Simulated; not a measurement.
# The cost of calculations on TiB7

TiB7 has 8 atoms, and is taken here with a charge of −1 and with spin multiplicity 5, which need not be its ground state. A run at the CCSD(T)/def2-SVPD level (174 basis functions) finished in 6.1 min, on 4 threads of an Intel Xeon at 2.6 GHz, building on an earlier run. Every run below took under ten minutes.

Neighbour distances: Ti–B 2.14 to 2.44 Å, B–B 1.56 to 1.87 Å. Single points, computed with an electronic-structure code. Settings: unrestricted; no search from other starts; started from an earlier run. Each one ran with 4 threads of an Intel Xeon at 2.6 GHz.

| Method | Basis | Energy (hartree) | Correlation energy (hartree) | Wall time | Notes |
| --- | --- | --- | --- | --- | --- |
| PBE-D4 | def2-TZVPD (307 functions) | −1022.79014 | – | 32 s |  |
| r²SCAN-D4 | def2-TZVPD (307 functions) | −1023.12929 | – | 94 s |  |
| HSE06-D4 | def2-TZVPD (307 functions) | −1022.80057 | – | 1.7 min |  |
| PBE0-D4 | def2-TZVPD (307 functions) | −1022.82205 | – | 2.4 min |  |
| r²SCANh-D4 | def2-TZVPD (307 functions) | −1023.11020 | – | 3.1 min |  |
| MP2 | def2-TZVPD (307 functions) | −1021.95774 | −0.99937 | 50 s | 12 frozen orbitals |
| CCSD(T) | def2-SVPD (174 functions) | −1021.62145 | −0.94167 | 6.1 min | 12 frozen orbitals |

No ratio to PBE-D4/def2-TZVPD is drawn for the higher levels, because of different settings or a start from an earlier run. The highest filled level lies above zero in at least one run, where the extra charge is then held only by the finite basis. ⟨S²⟩ of the unrestricted determinant reaches 6.65, against 6.00 for a pure spin state. The T1 diagnostic reaches 0.068, so coupled cluster is less dependable here than usual.

The CCSD(T)/def2-SVPD run was launched with `dft run in.yaml --threads 4 --pin off --events-out ev --progress --plain --max-ram 4787MiB`.

Each time is the wall time of a single run on a host shared with other jobs, which makes it rough. The program was a development build of December 2026, and later builds may differ in speed. Results belong to these settings; their convergence is not shown here.
